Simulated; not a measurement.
CH6MoN2O2 at 3 levels of theory: results, times and hardware

CH6MoN2O2 (SMILES C[O][Mo](=[NH])(=[NH])[OH]) has 12 atoms, and is taken here as neutral and with spin multiplicity 3, which need not be its ground state. A run at the B3LYP-D3(BJ)/x2c-TZVPPall level (318 basis functions) finished in 57 s, on 4 threads of an Arm Neoverse V2. Every run below took under five minutes.

Neighbour distances include: Mo–O 1.87 to 1.90 Å, Mo–N 1.73 Å, C–O 1.40 Å, O–H 0.96 Å. Single points, run with an electronic-structure code. Settings: unrestricted. Hardware for each run: 4 threads of an Arm Neoverse V2.

Method        Basis                         Energy (hartree)  Dipole (D)  Wall time  Notes
revPBE        def2-TZVPP (295 functions)    −369.94632        1.51        40 s       core potential; also forces
B97M-V        def2-mTZVPP (178 functions)   −369.86315        1.86        1.7 min    core potential; also forces
B3LYP-D3(BJ)  x2c-TZVPPall (318 functions)  −4350.51011       –           57 s

No ratio to revPBE/def2-TZVPP is drawn for B97M-V/def2-mTZVPP or B3LYP-D3(BJ)/x2c-TZVPPall, since the runs differ in settings.

The B3LYP-D3(BJ)/x2c-TZVPPall run was launched with:
    dft run in.yaml --threads 4 --pin off --events-out ev --progress --plain --max-ram 11315MiB

Each time is the wall time of a single run on a host shared with other jobs, which makes it rough. The program was a development build of December 2026, and later builds may differ in speed. Unless noted, its times include a search for a lower state from other starts. The results hold for the settings shown, and need not be converged.
